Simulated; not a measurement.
How long does PBE0 take for CH5FSi2?

CH5FSi2 has 9 atoms, and is taken here with a charge of −1 and with spin multiplicity 2. A run at the PBE0/def2-TZVPD level (208 basis functions) needed 8.4 s, on 1 thread of an Intel Xeon Platinum 8488C (Sapphire Rapids). Every run below took under a minute.

Neighbour distances: Si–F 1.62 Å, Si–C 1.88 Å, Si–H 1.48 to 1.49 Å, C–H 1.10 Å. Single point, run with an electronic-structure code. Settings: pcseg-2 (198 functions); unrestricted. r²SCAN0 took 20 s on 2 threads of an Intel Xeon Platinum 8581C (Emerald Rapids). Result: energy −719.91446 hartree.

Another geometry was used too. Neighbour distances: Si–F 1.65 Å, Si–C 1.90 Å, Si–H 1.49 Å, C–H 1.10 to 1.11 Å. Single point, run with an electronic-structure code. Settings: def2-TZVPD (208 functions); unrestricted; no search from other starts. PBE0 took 8.4 s on 1 thread of an Intel Xeon Platinum 8488C (Sapphire Rapids). Result: energy −719.66802 hartree.

The PBE0/def2-TZVPD run was launched with:
    dft run input.yaml --threads 1 --pin off --max-ram 2610MiB --events-out events.jsonl --progress --plain --runs-dir runs

Times are wall-clock times, each measured once on a shared host, where other jobs can slow it. The times of the program are those of a development build of December 2026. Unless noted, its times include a search for a lower state from other starts. Results belong to these settings; their convergence is not shown here.
